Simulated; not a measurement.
# Timings for LiGeSi2H4F: HF and r²SCAN

LiGeSi2H4F has 9 atoms, and is taken here as neutral and with spin multiplicity 1. A run at the r²SCAN-D4/def2-SVP level (111 basis functions) finished in 7.2 s, on 2 threads of an AMD EPYC (Zen 3).

Neighbour distances include: Ge–Si 2.56 Å, Ge–F 1.85 Å, Si–Si 2.31 Å, Li–Si 2.56 Å. No bond of normal length joins LiGeSi2H2F, H and H, which come within 2.14 Å. Single points, run with an electronic-structure code. Each run used 2 threads of an AMD EPYC (Zen 3).
- r²SCAN-D4 (def2-SVP, 111 functions; no search from other starts): 7.2 s; energy −2765.01526 hartree
- HF (STO-3G, 50 functions): 2.1 s; energy −2730.39354 hartree

No cost ratio is given, since the runs differ in settings.

The r²SCAN-D4/def2-SVP run was launched with `dft run input.yaml --threads 2 --pin off --max-ram 4350MiB --events-out events.jsonl --progress --plain --runs-dir runs`.

Times are wall-clock times, each measured once on a shared host, where other jobs can slow it. The times of the program are those of a development build of December 2026. Unless noted, its times include a search for a lower state from other starts. The results hold for the settings shown, and need not be converged.
